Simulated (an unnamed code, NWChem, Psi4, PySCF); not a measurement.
# Timings for C5H6: PBE, CCSD(T) and more

C5H6 has 11 atoms, and is taken here with a charge of +1 and with spin multiplicity 2. A run at the CCSD(T)/def2-SVP level (100 basis functions) finished in 4.7 min in the unnamed code, on 1 thread of an Arm Neoverse N1. Every run below took under ten minutes.

Neighbour distances: C–C 1.20 to 1.50 Å, C–H 1.06 to 1.09 Å. Single points, computed with the unnamed code. Settings: def2-SVP (100 functions); unrestricted. Each one ran with 1 thread of an Arm Neoverse N1.

| Method | Energy (hartree) | Correlation energy (hartree) | Wall time | Notes |
| --- | --- | --- | --- | --- |
| PBE | −193.31397 | – | 20 s |  |
| SVWN5 | −191.74850 | – | 12 s |  |
| r²SCAN | −193.45298 | – | 43 s |  |
| HF | −192.31462 | – | 13 s |  |
| B3LYP | −193.58261 | – | 28 s |  |
| HSE06 | −193.32418 | – | 30 s |  |
| ωB97M-V | −193.47419 | – | 4.6 min |  |
| PBE-QIDH | −193.24597 | – | 31 s | 5 frozen orbitals |
| MP2 | −192.91737 | −0.60275 | 15 s | 5 frozen orbitals |
| RPA@PBE | −193.30090 | −1.03224 | 44 s | 5 frozen orbitals |
| CCSD(T) | −192.99984 | −0.68522 | 4.7 min | 5 frozen orbitals |

No ratio to PBE is drawn for the higher levels, because of different settings or searches for a lower state. MP2 gives 88 % of the correlation energy of CCSD(T).

The geometry is the same as above. Single points, run with Psi4 1.11. Settings: def2-SVP (100 functions); unrestricted.

| Method | Energy (hartree) | Correlation energy (hartree) | Notes |
| --- | --- | --- | --- |
| SVWN5 | −191.74850 | – |  |
| r²SCAN | −193.45299 | – |  |
| HF | −192.31462 | – | also forces |
| ωB97M-V | −193.47418 | – |  |
| DSD-PBEP86 | −193.13105 | – | 5 frozen orbitals; density fitting for correlation |
| MP2 | −192.91737 | −0.60275 | 5 frozen orbitals |
| MP3 | −192.96103 | −0.64641 | 5 frozen orbitals |
| CCSD | −192.97413 | −0.65951 | 5 frozen orbitals |

No ratio to SVWN5 is drawn for the higher levels, because of different hardware or settings or possibly different loads on the hosts. MP2 gives 91 % of the correlation energy of CCSD.

The geometry is the same as above. Single points, computed with PySCF 2.14.0. Settings: def2-SVP (100 functions); unrestricted. Each run used 1 thread of an Arm Neoverse V2.

| Method | Energy (hartree) | Notes |
| --- | --- | --- |
| PBE | −193.31397 |  |
| r²SCAN | −193.45298 |  |
| PBE0 | −193.33544 |  |
| B2PLYP | −193.35445 | 5 frozen orbitals |

The geometry is the same as above. Single points, run with NWChem 7.3.0. Settings: def2-SVP (100 functions); unrestricted.

| Method | Energy (hartree) | Correlation energy (hartree) | Notes |
| --- | --- | --- | --- |
| PBE | −193.31397 | – |  |
| r²SCAN | −193.45295 | – |  |
| HF | −192.31462 | – |  |
| PBE0 | −193.33544 | – |  |
| B2PLYP | −193.35445 | – | 5 frozen orbitals |
| MP2 | −192.91737 | −0.60275 | 5 frozen orbitals |

The CCSD(T) run was launched with `dft run in.yaml --threads 1 --pin off --max-ram 3480MiB --events-out events.jsonl --progress --plain --runs-dir runs`.

Each time is the wall time of a single run on a shared host, where other jobs can slow it. The times of the unnamed code are those of a development build of December 2026. Unless noted, its times include a search for a lower state from other starts. The results hold for the settings shown, and need not be converged.
